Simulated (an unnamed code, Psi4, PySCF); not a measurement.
# ZrCl3F: results and run times by method

ZrCl3F (SMILES [F][Zr]([Cl])([Cl])[Cl]) has 5 atoms, and is taken here as neutral and with spin multiplicity 1. A run at the CCSD(T)/def2-TZVPP level (213 basis functions) finished in 2.6 min in the unnamed code, on 4 threads of an Arm Neoverse V1.

Neighbour distances: Zr–Cl 2.32 Å, Zr–F 1.88 Å. Single points, computed with the unnamed code. Settings: core potential. Each one ran with 4 threads of an Arm Neoverse V1.

| Method | Basis | Energy (hartree) | Correlation energy (hartree) | HOMO–LUMO gap (eV) | Dipole (D) | Wall time | Notes |
| --- | --- | --- | --- | --- | --- | --- | --- |
| BLYP-D4 | def2-TZVPP (213 functions) | −1527.89951 | – | 5.06 | – | 2.5 s |  |
| revPBE-D4 | def2-TZVPP (213 functions) | −1527.68776 | – | 5.12 | – | 2.3 s |  |
| B97M-V | def2-TZVPP (213 functions) | −1527.54805 | – | 5.75 | – | 9.5 s |  |
| r²SCAN-D4 | def2-TZVPP (213 functions) | −1527.82613 | – | 5.60 | 0.04 | 6.0 s | also forces |
| HSE06-D4 | def2-TZVPP (213 functions) | −1527.33956 | – | 6.49 | – | 5.5 s |  |
| PBE0-D4 | def2-TZVPP (213 functions) | −1527.36764 | – | 7.27 | – | 4.5 s |  |
| ωB97X-V | def2-TZVPP (213 functions) | −1527.65121 | – | 11.80 | – | 11 s |  |
| B2PLYP | def2-TZVPP (213 functions) | −1527.40281 | – | – | – | 7.5 s | 16 frozen orbitals |
| MP2 | def2-QZVPP (348 functions) | −1526.23821 | −1.29066 | – | – | 16 s | 16 frozen orbitals |
| RPA@PBE | def2-TZVPP (213 functions) | −1526.61109 | −1.79526 | – | – | 5.5 s | 16 frozen orbitals |
| CCSD(T) | def2-TZVPP (213 functions) | −1526.14409 | −1.24407 | – | – | 2.6 min | 16 frozen orbitals |

At the same numerical settings on the same kind of machine, B2PLYP/def2-TZVPP took about 3.1 times as long as BLYP-D4/def2-TZVPP, RPA@PBE/def2-TZVPP about 2.2 times and CCSD(T)/def2-TZVPP about 62 times. No ratio to BLYP-D4/def2-TZVPP is drawn for r²SCAN-D4/def2-TZVPP or MP2/def2-QZVPP, since the runs differ in settings.

Another geometry was used too. Neighbour distances: Zr–Cl 2.25 Å, Zr–F 1.83 Å. Single points, computed with PySCF 2.14.0. Hardware for each run: 1 thread of an Arm Neoverse V1.

| Method | Basis | Energy (hartree) | HOMO–LUMO gap (eV) | Dipole (D) | Notes |
| --- | --- | --- | --- | --- | --- |
| BP86 | 3-21G (84 functions) | −4998.21865 | 4.87 | 1.34 | also forces |
| HF | def2-TZVP (182 functions) | −1524.87879 | 14.40 | 0.39 | core potential; also forces |
| M06-2X | def2-TZVP (182 functions) | −1527.73003 | 9.83 | 0.26 | core potential; also forces |
| B2PLYP | 3-21G (84 functions) | −4996.61591 | – | – | 30 frozen orbitals |

Neighbour distances: Zr–Cl 2.32 Å, Zr–F 1.88 Å. Single points, run with Psi4 1.11. Settings: density fitting; core potential. Each one ran with 2 threads of an AMD EPYC 7R43 (Zen 3).

| Method | Basis | Energy (hartree) | Correlation energy (hartree) | HOMO–LUMO gap (eV) | Dipole (D) | Notes |
| --- | --- | --- | --- | --- | --- | --- |
| PBE-D4 | def2-TZVPP (213 functions) | −1527.28984 | – | 5.09 | 0.02 |  |
| r²SCAN-D4 | def2-TZVPP (213 functions) | −1527.82602 | – | 5.60 | 0.05 |  |
| ωB97M-V | def2-TZVPP (213 functions) | −1527.75160 | – | 11.60 | 0.04 |  |
| MP2 | def2-QZVPP (348 functions) | −1526.23782 | −1.29035 | – | – | 16 frozen orbitals; density fitting for correlation |
| CCSD(T) | def2-TZVPP (213 functions) | −1526.14548 | −1.24551 | – | – | 16 frozen orbitals; density fitting for correlation |

No ratio to PBE-D4/def2-TZVPP is drawn for the higher levels, since the runs differ in settings.

The CCSD(T)/def2-TZVPP (unnamed code) run was launched with `dft run in.yaml --threads 4 --pin off --events-out ev --progress --plain --max-ram 10444MiB`.

Times are wall-clock times, each measured once on a host shared with other jobs, which makes it rough. The times of the unnamed code are those of a development build of December 2026. Unless noted, its times include a search for a lower state from other starts. Results belong to these settings; their convergence is not shown here.
